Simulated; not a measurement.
# Timings for C6H6O2: r²SCAN and B3LYP

C6H6O2 (SMILES Oc1cccc(O)c1) has 14 atoms, and is taken here as neutral and with spin multiplicity 3, which need not be its ground state. A run at the B3LYP-D4/def2-TZVP level (284 basis functions) finished in 40 s, on 4 threads of an Intel Xeon Platinum 8259CL (Cascade Lake). Every run below took under a minute.

Neighbour distances: C–O 1.36 to 1.37 Å, C–C 1.39 Å, O–H 0.96 Å, C–H 1.08 Å. Single point with forces, run with an electronic-structure code. Settings: def2-TZVP (284 functions); unrestricted. B3LYP-D4 took 40 s on 4 threads of an Intel Xeon Platinum 8259CL (Cascade Lake). Result: energy −382.71843 hartree, dipole 1.58 D.

Another geometry was used too. Neighbour distances: C–O 1.36 Å, C–C 1.38 to 1.39 Å, O–H 0.96 Å, C–H 1.08 Å. Single point, run with an electronic-structure code. Settings: def2-SVP (142 functions); unrestricted; no search from other starts. r²SCAN-D4 took 4.5 s on 4 threads of an Arm Neoverse V2. Result: energy −382.05624 hartree.

The B3LYP-D4/def2-TZVP run was launched with `dft run input.yaml --threads 4 --pin off --max-ram 11264MiB --backend cpu --events-out ev --progress --plain --runs-dir out`.

Times are wall-clock times, each measured once on a shared host, where other jobs can slow it. The times of the program are those of a development build of December 2026. Unless noted, its times include a search for a lower state from other starts. Results belong to these settings; their convergence is not shown here.
